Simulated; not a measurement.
# CH4CaGe at 2 levels of theory: results, times and hardware

CH4CaGe has 7 atoms, and is taken here as neutral and with spin multiplicity 1. A run at the r²SCAN-D4/def2-SVP level (90 basis functions) took 2.5 s, on 1 thread of an Intel Xeon 6975P-C (Granite Rapids). Every run below took under ten seconds.

Neighbour distances include: Ca–Ge 2.73 Å, Ge–C 1.88 Å, Ca–C 2.44 Å, Ge–H 1.60 Å. Single points, computed with an electronic-structure code. Each one ran with 1 thread of an Intel Xeon 6975P-C (Granite Rapids).
- r²SCAN-D4 (def2-SVP, 90 functions; no search from other starts): 2.5 s; energy −2794.57664 hartree
- HF (STO-3G, 40 functions): 0.40 s; energy −2761.29214 hartree

No ratio is drawn from the two times, since the runs differ in settings.

The r²SCAN-D4/def2-SVP run was launched with `dft run input.yaml --threads 1 --pin off --max-ram 2610MiB --events-out events.jsonl --progress --plain --runs-dir runs`.

Times are wall-clock times, each measured once on a shared host, where other jobs can slow it. The program was a development build of December 2026, and later builds may differ in speed. Unless noted, its times include a search for a lower state from other starts. Results belong to these settings; their convergence is not shown here.
